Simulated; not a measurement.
# What BLYP and CCSD(T) cost for GeH2O2F

GeH2O2F (SMILES [OH][Ge]([OH])[F]) has 6 atoms, and is taken here as neutral and with spin multiplicity 2. A run at the CCSD(T)/def2-TZVPP level (169 basis functions) took 4.5 s, on one NVIDIA H100 GPU and 2 threads of an AMD EPYC 7R13 (Zen 3).

Neighbour distances: Ge–F 1.75 Å, Ge–O 1.76 to 1.77 Å, O–H 0.96 Å. Single points, run with an electronic-structure code. Settings: unrestricted.

| Method | Basis | Energy (hartree) | Correlation energy (hartree) | Dipole (D) | Wall time | Hardware | Notes |
| --- | --- | --- | --- | --- | --- | --- | --- |
| BLYP-D4 | def2-TZVPP (169 functions) | −2328.71609 | – | – | 3.5 s | 2 threads, AMD EPYC 7R13 (Zen 3) |  |
| revPBE-D4 | def2-TZVPP (169 functions) | −2328.44158 | – | – | 3.6 s | 2 threads, AMD EPYC 7R13 (Zen 3) |  |
| B97M-V | def2-TZVPP (169 functions) | −2328.19948 | – | – | 12 s | 2 threads, AMD EPYC 7R13 (Zen 3) |  |
| r²SCAN-D4 | def2-TZVPP (169 functions) | −2328.55689 | – | 1.65 | 8.0 s | 2 threads, AMD EPYC 7R13 (Zen 3) | also forces |
| HSE06-D4 | def2-TZVPP (169 functions) | −2328.14965 | – | – | 6.0 s | 2 threads, AMD EPYC 7R13 (Zen 3) |  |
| PBE0-D4 | def2-TZVPP (169 functions) | −2328.15931 | – | – | 5.5 s | 2 threads, AMD EPYC 7R13 (Zen 3) |  |
| r²SCANh-D4 | def2-TZVPP (169 functions) | −2328.53205 | – | – | 9.0 s | 2 threads, AMD EPYC 7R13 (Zen 3) |  |
| B2PLYP | def2-TZVPP (169 functions) | −2328.16234 | – | – | 7.0 s | 2 threads, AMD EPYC 7R13 (Zen 3) | 12 frozen orbitals |
| MP2 | def2-QZVPP (320 functions) | −2327.22412 | −1.28826 | – | 2.9 s | 1 × NVIDIA H100 + 2 threads, AMD EPYC 7R13 (Zen 3) | 12 frozen orbitals |
| RPA@PBE | def2-TZVPP (169 functions) | −2327.25498 | −1.45039 | – | 7.5 s | 2 threads, AMD EPYC 7R13 (Zen 3) | 12 frozen orbitals |
| CCSD(T) | def2-TZVPP (169 functions) | −2326.87521 | −0.99418 | – | 4.5 s | 1 × NVIDIA H100 + 2 threads, AMD EPYC 7R13 (Zen 3) | 12 frozen orbitals |

No ratio to BLYP-D4/def2-TZVPP is drawn for the higher levels, because of different hardware or settings or searches for a lower state.

The CCSD(T)/def2-TZVPP run was launched with `dft run in.yaml --threads 2 --pin off --events-out ev --progress --plain --max-ram 22528MiB --backend cuda --devices 0, --max-vram 18GiB`.

Times are wall-clock times, each measured once on a shared host, where other jobs can slow it. Other jobs may have used the GPU too. The program was a development build of December 2026, and later builds may differ in speed. Unless noted, its times include a search for a lower state from other starts. Results belong to these settings; their convergence is not shown here.
